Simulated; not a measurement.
Timings for C2H6OTe: LDA, CCSD(T) and more

C2H6OTe (SMILES C[Te]CO) has 10 atoms, and is taken here as neutral and with spin multiplicity 1. A run at the CCSD(T)/def2-TZVPP level (227 basis functions) took 2.4 min, on 4 threads of an Arm Neoverse V2.

Neighbour distances: C–Te 2.14 to 2.16 Å, C–O 1.39 Å, O–H 0.96 Å, C–H 1.09 to 1.10 Å. Single points, computed with an electronic-structure code. Settings: core potential. Each one ran with 4 threads of an Arm Neoverse V2.

Method     Basis                       Energy (hartree)  Correlation energy (hartree)  HOMO–LUMO gap (eV)  Dipole (D)  Wall time  Notes
LDA        def2-TZVPP (227 functions)  −421.43512        –                             3.52                –           0.95 s
BLYP-D4    def2-TZVPP (227 functions)  −423.02558        –                             3.47                –           1.6 s
B97M-V     def2-TZVPP (227 functions)  −423.08517        –                             3.94                –           7.0 s
r²SCAN-D4  def2-TZVPP (227 functions)  −423.13873        –                             3.98                0.25        3.5 s      also forces
HSE06-D4   def2-TZVPP (227 functions)  −422.94760        –                             4.62                –           2.4 s
LC-ωPBE    def2-TZVPP (227 functions)  −423.06110        –                             10.01               –           2.1 s
PBE0-D4    def2-TZVPP (227 functions)  −422.95801        –                             5.38                –           2.2 s
B2PLYP     def2-TZVPP (227 functions)  −422.81693        –                             –                   –           4.5 s      7 frozen orbitals
MP2        def2-QZVPP (433 functions)  −422.41210        −1.26872                      –                   –           16 s       7 frozen orbitals
RPA@PBE    def2-TZVPP (227 functions)  −422.65347        −1.56626                      –                   –           4.6 s      7 frozen orbitals
CCSD(T)    def2-TZVPP (227 functions)  −422.23747        −1.10358                      –                   –           2.4 min    7 frozen orbitals

On like hardware and at like settings, B2PLYP/def2-TZVPP took about 2.8 times as long as BLYP-D4/def2-TZVPP, RPA@PBE/def2-TZVPP about 2.8 times and CCSD(T)/def2-TZVPP about 89 times. No ratio to BLYP-D4/def2-TZVPP is drawn for r²SCAN-D4/def2-TZVPP or MP2/def2-QZVPP, since the runs differ in settings.

The CCSD(T)/def2-TZVPP run was launched with:
    dft run in.yaml --threads 4 --pin off --events-out ev --progress --plain --max-ram 10444MiB

Times are wall-clock times, each measured once on a host shared with other jobs, which makes it rough. The times of the program are those of a development build of December 2026. Unless noted, its times include a search for a lower state from other starts. Results belong to these settings; their convergence is not shown here.
